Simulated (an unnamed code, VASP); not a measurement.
# The cost of calculations on TiNb

The system is a crystal of composition TiNb. A run at the HSE06 level (2 atoms, 6×6×4 k mesh) finished in 18 s in the unnamed code, on one NVIDIA H100 GPU and 2 threads of an AMD EPYC 7R13 (Zen 3).

Cell: 2 atoms, space group Cmmm, edges of 2.840, 2.840 and 4.646 Å, angles of 90°, 90° and 109.4°, 17.67 Å³ per atom. Single points with forces and stress, run with the unnamed code. Settings: a 6×6×4 k mesh; no spin polarisation.

| Method | Basis | Gap (eV) | Pressure (GPa) | Wall time | Hardware | Notes |
| --- | --- | --- | --- | --- | --- | --- |
| PBE | PAW, 420 eV | none | −0.8 | 3.1 s | 1 thread, Intel Xeon Platinum 8259CL (Cascade Lake) |  |
| r²SCAN | PAW, 500 eV | none | −1.2 | 7.0 s | 1 thread, Arm Neoverse N1 |  |
| HSE06 | PAW, 420 eV | none | −2.0 | 18 s | 1 × NVIDIA H100 + 2 threads, AMD EPYC 7R13 (Zen 3) | also fields on a grid |
| PBE0 | PAW, 420 eV | none | −2.5 | 30 s | 1 × NVIDIA H100 + 2 threads, AMD EPYC 7R13 (Zen 3) | also fields on a grid |

No ratio to PBE is drawn for r²SCAN, HSE06 or PBE0, since the runs differ in hardware and settings.

The starting cell is the same as above. Relaxations of cell and atoms, run with the unnamed code. Settings: no spin polarisation.

| Method | Basis | k mesh | Relaxed volume (Å³/atom) | Gap (eV) | Wall time | Hardware |
| --- | --- | --- | --- | --- | --- | --- |
| PBE | PAW, 420 eV | 20×20×12 | 17.59 | none | 3.7 min | 1 thread, Intel Xeon Platinum 8259CL (Cascade Lake) |
| r²SCAN | PAW, 500 eV | 16×16×10 | 17.50 | none | 5.6 min | 1 thread, Arm Neoverse N1 |

No ratio is drawn from the two times, since the runs differ in hardware and settings.

Another cell: 2 atoms, space group Cmmm, edges of 2.782, 2.782 and 4.551 Å, angles of 90°, 90° and 109.4°, 16.61 Å³ per atom. Single points with forces and stress, run with VASP 6.6.1. Settings: no spin polarisation.

| Method | Basis | k mesh | Gap (eV) | Pressure (GPa) | Notes |
| --- | --- | --- | --- | --- | --- |
| PBEsol | PAW (Nb_sv, Ti_sv), 500 eV | 10×10×6 | none | 2.5 |  |
| r²SCAN | PAW (Nb_sv, Ti_sv), 550 eV | 10×10×6 | none | 8.2 |  |
| PBE0 | PAW (Nb_sv, Ti_sv), 400 eV | 6×6×4 | none | 4.7 | also fields on a grid |

Each step of the PBE0 (VASP) run was launched with `mpirun -np 1 vasp_std > vasp.out`.

Each time is the wall time of a single run on a shared host, where other jobs can slow it. Other jobs may have used the GPU too. The times of the unnamed code are those of a development build of December 2026. The results hold for the settings shown, and need not be converged.
